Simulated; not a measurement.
# What PBE and r²SCAN cost for NaAg2

The system is a crystal of composition NaAg2. A run at the r²SCAN level (6 atoms, 10×10×4 k mesh) finished in 98 s, on 1 thread of an Arm Neoverse N1. Every run below took under five minutes.

Starting cell: 6 atoms, space group P4/mmm, edges of 3.069, 3.069 and 13.063 Å, angles of 90°, 20.50 Å³ per atom. Relaxation of cell and atoms, run with an electronic-structure code. Settings: plane waves to 420 eV with PAW; a 10×10×4 k mesh; no spin polarisation. PBE took 3.4 min on 1 thread of an Arm Neoverse N1. Result: relaxed volume 20.54 Å³/atom, no gap.

Another cell: 6 atoms, space group P4/mmm, edges of 3.078, 3.078 and 13.002 Å, angles of 90°, 20.54 Å³ per atom. Single point with forces and stress, computed with an electronic-structure code. Settings: plane waves to 500 eV with PAW; a 10×10×4 k mesh; no spin polarisation. r²SCAN took 98 s on 1 thread of an Arm Neoverse N1. Result: no gap, pressure −1.8 GPa, largest force 0.117 eV/Å.

The r²SCAN run was launched with `dft run input.yaml --threads 1 --pin off --max-ram 2560MiB --backend cpu --events-out ev --progress --plain --runs-dir out`.

Each time is the wall time of a single run on a host shared with other jobs, which makes it rough. The program was a development build of December 2026, and later builds may differ in speed. The results hold for the settings shown, and need not be converged.
